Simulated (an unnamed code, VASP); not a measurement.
# Timings for Hg2I3Br: r²SCAN

The system is a crystal of composition Hg2I3Br. A relaxation of cell and atoms at the r²SCAN+rVV10 level (6 atoms, 6×6×2 k mesh) took 1.9 h in VASP, with 1 MPI rank on an Intel Xeon.

Starting cell: 6 atoms, space group P3m1, edges of 4.216, 4.216 and 13.382 Å, angles of 90°, 90° and 120°, 34.33 Å³ per atom. Relaxation of cell and atoms, computed with VASP 6.6.1. Settings: plane waves to 550 eV with PAW (Br, Hg, I); a 6×6×2 k mesh; no spin polarisation. r²SCAN+rVV10 took 1.9 h with 1 MPI rank on an Intel Xeon. Result: relaxed volume 34.71 Å³/atom, gap 1.42 eV.

The time of r²SCAN+rVV10 includes a first relaxation with PBE, which took 41 min.

Starting cell: 6 atoms, space group P3m1, edges of 5.795, 5.795 and 9.446 Å, angles of 90°, 90° and 120°, 45.78 Å³ per atom. Relaxation of cell and atoms, run with the unnamed code. Settings: plane waves to 420 eV with PAW; a 6×6×2 k mesh; no spin polarisation; PBEsol. Result: relaxed volume 34.33 Å³/atom, gap 1.08 eV.

Each step of the r²SCAN+rVV10 run was launched with `mpirun -np 1 vasp_std > vasp.out`.

Each time is the wall time of a single run on a host shared with other jobs, which makes it rough. The unnamed code was a development build of December 2026. Gaps are read on the k mesh, which can miss the band edges. The results hold for the settings shown, and need not be converged.
